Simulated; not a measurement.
# Al3F4 at 8 levels of theory: results, times and hardware

Al3F4 has 7 atoms, and is taken here with a charge of −1 and with spin multiplicity 1. A run at the CCSD(T)/def2-SVPD level (164 basis functions) took 61 s, on 4 threads of an Arm Neoverse N1, building on an earlier run. Every run below took under five minutes.

Neighbour distances: Al–F 1.91 to 2.10 Å. Single points, computed with an electronic-structure code. Settings: no search from other starts; started from an earlier run. Hardware for each run: 4 threads of an Arm Neoverse N1.

| Method | Basis | Energy (hartree) | Correlation energy (hartree) | HOMO–LUMO gap (eV) | Wall time | Notes |
| --- | --- | --- | --- | --- | --- | --- |
| PBE-D4 | def2-TZVPD (289 functions) | −1126.47292 | – | 2.76 | 7.0 s | also forces |
| revPBE-D4 | def2-TZVPD (289 functions) | −1126.95357 | – | 2.78 | 6.0 s |  |
| r²SCAN-D4 | def2-TZVPD (289 functions) | −1127.00200 | – | 3.07 | 14 s |  |
| PBE0-D4 | def2-TZVPD (289 functions) | −1126.52511 | – | 4.26 | 15 s |  |
| r²SCANh-D4 | def2-TZVPD (289 functions) | −1126.97289 | – | 3.63 | 18 s |  |
| ωB97M-V | def2-TZVPD (289 functions) | −1127.13262 | – | 7.29 | 29 s |  |
| MP2 | def2-TZVPD (289 functions) | −1125.29590 | −1.23410 | – | 12 s | 19 frozen orbitals |
| CCSD(T) | def2-SVPD (164 functions) | −1124.38648 | −1.03796 | – | 61 s | 19 frozen orbitals |

No ratio to PBE-D4/def2-TZVPD is drawn for the higher levels, since the runs differ in settings.

The CCSD(T)/def2-SVPD run was launched with `dft run in.yaml --threads 4 --pin off --events-out ev --progress --plain --max-ram 4787MiB`.

Each time is the wall time of a single run on a shared host, where other jobs can slow it. The times of the program are those of a development build of December 2026. The results hold for the settings shown, and need not be converged.
